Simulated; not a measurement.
Timings for Si2H5SOF: PBE, CCSD(T) and more

Si2H5SOF (SMILES O[SiH2][SiH](F)S) has 10 atoms, and is taken here as neutral and with spin multiplicity 1. A run at the CCSD(T)/def2-TZVPP level (258 basis functions) took 3.1 min, on 4 threads of an Arm Neoverse V1. Every run below took under five minutes.

Neighbour distances include: Si–S 2.14 Å, Si–Si 2.35 Å, Si–F 1.60 Å, Si–O 1.65 Å. Single points, run with an electronic-structure code. Each one ran with 4 threads of an Arm Neoverse V1.

Method     Basis                       Energy (hartree)  Correlation energy (hartree)  HOMO–LUMO gap (eV)  Dipole (D)  Wall time  Notes
PBE-D4     def2-TZVPP (258 functions)  −1154.85862       –                             5.08                1.42        2.8 s      also forces
r²SCAN-D4  def2-TZVPP (258 functions)  −1155.34720       –                             5.67                1.43        5.5 s      also forces
PBE0-D4    def2-TZVPP (258 functions)  −1154.94893       –                             7.15                –           3.9 s
ωB97M-V    def2-TZVPP (258 functions)  −1155.38501       –                             10.99               1.38        13 s       also forces
ωB97X-V    def2-TZVPP (258 functions)  −1155.29049       –                             11.51               –           9.5 s
B2PLYP     def2-TZVPP (258 functions)  −1155.03223       –                             –                   –           6.5 s      17 frozen orbitals
MP2        def2-QZVPP (474 functions)  −1153.89460       −0.98833                      –                   –           22 s       17 frozen orbitals
CCSD(T)    def2-TZVPP (258 functions)  −1153.85921       −0.99119                      –                   –           3.1 min    17 frozen orbitals

At the same numerical settings on the same kind of machine, r²SCAN-D4/def2-TZVPP took about 2.0 times as long as PBE-D4/def2-TZVPP, and ωB97M-V/def2-TZVPP about 4.6 times. No ratio to PBE-D4/def2-TZVPP is drawn for the other higher levels, since the runs differ in settings.

The CCSD(T)/def2-TZVPP run was launched with:
    dft run in.yaml --threads 4 --pin off --events-out ev --progress --plain --max-ram 10444MiB

Each time is the wall time of a single run on a host shared with other jobs, which makes it rough. The program was a development build of December 2026, and later builds may differ in speed. Unless noted, its times include a search for a lower state from other starts. Results belong to these settings; their convergence is not shown here.
